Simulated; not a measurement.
# CH5F2O3Ta: results and run times by method

CH5F2O3Ta has 12 atoms, and is taken here as neutral and with spin multiplicity 1. A run at the CCSD(T)/def2-TZVPP level (312 basis functions) needed 20 s, on one NVIDIA H100 GPU and 2 threads of an AMD EPYC 7R13 (Zen 3).

Neighbour distances include: Ta–F 1.88 to 1.92 Å, Ta–O 1.87 to 1.91 Å, C–O 1.41 Å, Ta–H 2.51 Å. Single points, computed with an electronic-structure code. Settings: core potential. Each run used one NVIDIA H100 GPU and 2 threads of an AMD EPYC 7R13 (Zen 3).

| Method | Basis | Energy (hartree) | Correlation energy (hartree) | HOMO–LUMO gap (eV) | Dipole (D) | Wall time | Notes |
| --- | --- | --- | --- | --- | --- | --- | --- |
| PBE-D4 | def2-TZVPP (312 functions) | −523.58312 | – | 5.41 | 2.25 | 3.6 s | also forces |
| r²SCAN-D4 | def2-TZVPP (312 functions) | −523.84637 | – | 5.93 | 2.29 | 4.2 s | also forces |
| PBE0-D4 | def2-TZVPP (312 functions) | −523.52869 | – | 7.87 | – | 3.6 s |  |
| ωB97M-V | def2-TZVPP (312 functions) | −523.79584 | – | 12.46 | 2.26 | 9.0 s | also forces |
| ωB97X-V | def2-TZVPP (312 functions) | −523.83096 | – | 12.62 | – | 6.0 s |  |
| B2PLYP | def2-TZVPP (312 functions) | −523.62772 | – | – | – | 5.5 s | 6 frozen orbitals |
| MP2 | def2-QZVPP (573 functions) | −523.14931 | −1.97366 | – | – | 7.5 s | 6 frozen orbitals |
| CCSD(T) | def2-TZVPP (312 functions) | −523.02305 | −1.86969 | – | – | 20 s | 6 frozen orbitals |

No ratio to PBE-D4/def2-TZVPP is drawn for the higher levels, because of different settings or a GPU on a shared host.

The CCSD(T)/def2-TZVPP run was launched with `dft run in.yaml --threads 2 --pin off --events-out ev --progress --plain --max-ram 22528MiB --backend cuda --devices 0, --max-vram 18GiB`.

Each time is the wall time of a single run on a shared host, where other jobs can slow it. Other jobs may have used the GPU too. The program was a development build of December 2026, and later builds may differ in speed. Unless noted, its times include a search for a lower state from other starts. Results belong to these settings; their convergence is not shown here.
